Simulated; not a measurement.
# What BLYP and CCSD(T) cost for C2H6InNO

C2H6InNO (SMILES C1[NH][InH][CH2]O1) has 11 atoms, and is taken here as neutral and with spin multiplicity 1. A run at the CCSD(T)/def2-TZVPP level (258 basis functions) took 5.8 min, on 4 threads of an Arm Neoverse V2.

Neighbour distances include: In–N 2.05 Å, In–C 2.18 Å, C–O 1.41 to 1.43 Å, C–N 1.43 Å. Single points, computed with an electronic-structure code. Settings: core potential. Each one ran with 4 threads of an Arm Neoverse V2.

| Method | Basis | Energy (hartree) | Correlation energy (hartree) | HOMO–LUMO gap (eV) | Dipole (D) | Wall time | Notes |
| --- | --- | --- | --- | --- | --- | --- | --- |
| BLYP-D4 | def2-TZVPP (258 functions) | −399.87654 | – | 3.24 | – | 3.0 s |  |
| revPBE-D4 | def2-TZVPP (258 functions) | −399.98548 | – | 3.34 | – | 2.7 s |  |
| B97M-V | def2-TZVPP (258 functions) | −399.94267 | – | 3.57 | – | 14 s |  |
| r²SCAN-D4 | def2-TZVPP (258 functions) | −399.93108 | – | 3.77 | 1.14 | 7.0 s | also forces |
| HSE06-D4 | def2-TZVPP (258 functions) | −399.72757 | – | 4.46 | – | 4.2 s |  |
| PBE0-D4 | def2-TZVPP (258 functions) | −399.74016 | – | 5.22 | – | 3.8 s |  |
| r²SCAN0-D4 | def2-TZVPP (258 functions) | −399.86746 | – | 5.54 | – | 6.5 s |  |
| B2PLYP | def2-TZVPP (258 functions) | −399.59192 | – | – | – | 8.0 s | 8 frozen orbitals |
| MP2 | def2-QZVPP (490 functions) | −399.11237 | −1.32595 | – | – | 30 s | 8 frozen orbitals |
| RPA@PBE | def2-TZVPP (258 functions) | −399.37376 | −1.66998 | – | – | 11 s | 8 frozen orbitals |
| CCSD(T) | def2-TZVPP (258 functions) | −398.91899 | −1.14407 | – | – | 5.8 min | 8 frozen orbitals |

With matching settings and hardware, B2PLYP/def2-TZVPP took about 2.7 times as long as BLYP-D4/def2-TZVPP, RPA@PBE/def2-TZVPP about 3.6 times and CCSD(T)/def2-TZVPP about 120 times. No ratio to BLYP-D4/def2-TZVPP is drawn for r²SCAN-D4/def2-TZVPP or MP2/def2-QZVPP, since the runs differ in settings.

The CCSD(T)/def2-TZVPP run was launched with `dft run in.yaml --threads 4 --pin off --events-out ev --progress --plain --max-ram 10444MiB`.

Times are wall-clock times, each measured once on a shared host, where other jobs can slow it. The program was a development build of December 2026, and later builds may differ in speed. Unless noted, its times include a search for a lower state from other starts. Results belong to these settings; their convergence is not shown here.
